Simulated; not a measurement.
# The cost of calculations on B2H4Cl2

B2H4Cl2 has 8 atoms, and is taken here as neutral and with spin multiplicity 3, which need not be its ground state. A run at the PBE0-D4/def2-TZVP level (160 basis functions) needed 16 s, on 4 threads of an Intel Xeon at 2.5 GHz. Every run below took under a minute.

Neighbour distances: B–Cl 1.77 Å, B–B 1.77 Å, B–H 1.20 to 1.37 Å. Single points, computed with an electronic-structure code. Settings: def2-TZVP (160 functions); unrestricted; no search from other starts. Each run used 4 threads of an Intel Xeon at 2.5 GHz.
- PBE-D4 (started from an earlier run): 9.0 s; energy −971.93926 hartree
- r²SCAN-D4 (started from an earlier run): 20 s; energy −972.29736 hartree
- PBE0-D4: 16 s; energy −972.00809 hartree

No ratio to PBE-D4 is drawn for r²SCAN-D4 or PBE0-D4, because of different settings or a start from an earlier run.

The PBE0-D4 run was launched with `dft run in.yaml --threads 4 --pin off --events-out ev --progress --plain --max-ram 3916MiB`.

Times are wall-clock times, each measured once on a host shared with other jobs, which makes it rough. The times of the program are those of a development build of December 2026. The results hold for the settings shown, and need not be converged.
